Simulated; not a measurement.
# How long does CCSD(T) take for Al6N7H20?

Al6N7H20 has 33 atoms, and is taken here with a charge of +1 and with spin multiplicity 1. A run at the CCSD(T)/def2-SVP level (306 basis functions) needed 17 s, on one NVIDIA H100 GPU and 2 threads of an AMD EPYC 7R13 (Zen 3), building on an earlier run. Every run below took under a minute.

Neighbour distances: Al–Al 2.98 Å, Al–N 1.90 to 2.01 Å, Al–H 1.59 to 1.63 Å, N–H 1.03 to 1.04 Å. Single points, computed with an electronic-structure code. Settings: no search from other starts. Each one ran with one NVIDIA H100 GPU and 2 threads of an AMD EPYC 7R13 (Zen 3).

| Method | Basis | Energy (hartree) | Correlation energy (hartree) | HOMO–LUMO gap (eV) | Wall time | Notes |
| --- | --- | --- | --- | --- | --- | --- |
| PBE-D4 | def2-TZVP (559 functions) | −1849.19915 | – | 4.85 | 3.3 s | density fitting; started from an earlier run |
| r²SCAN-D4 | def2-TZVP (559 functions) | −1850.13965 | – | 5.65 | 6.0 s | density fitting; started from an earlier run; also forces |
| HF | 6-31G (181 functions) | −1844.39309 | – | 13.23 | 3.3 s |  |
| HSE06-D4 | def2-TZVP (559 functions) | −1849.32181 | – | 6.14 | 3.1 s | density fitting; started from an earlier run |
| PBE0-D4 | def2-TZVP (559 functions) | −1849.38181 | – | 6.91 | 5.5 s | density fitting; started from an earlier run; also forces |
| r²SCANh-D4 | def2-TZVP (559 functions) | −1850.11001 | – | 6.36 | 3.6 s | density fitting; started from an earlier run |
| PBE-QIDH | def2-TZVP (559 functions) | −1848.76549 | – | – | 4.6 s | 37 frozen orbitals; density fitting; started from an earlier run |
| MP2 | def2-TZVP (559 functions) | −1846.89918 | −1.96975 | – | 6.0 s | 37 frozen orbitals; started from an earlier run |
| RPA@PBE | def2-TZVP (559 functions) | −1848.04742 | −3.28000 | – | 7.5 s | 37 frozen orbitals; started from an earlier run |
| CCSD(T) | def2-SVP (306 functions) | −1845.80031 | −1.81257 | – | 17 s | 37 frozen orbitals; started from an earlier run |

No ratio to PBE-D4/def2-TZVP is drawn for the higher levels, because of different settings or a start from an earlier run.

The CCSD(T)/def2-SVP run was launched with `dft run in.yaml --threads 2 --pin off --events-out ev --progress --plain --max-ram 22528MiB --backend cuda --devices 0, --max-vram 18GiB`.

Each time is the wall time of a single run on a host shared with other jobs, which makes it rough. Other jobs may have used the GPU too. The times of the program are those of a development build of December 2026. The results hold for the settings shown, and need not be converged.
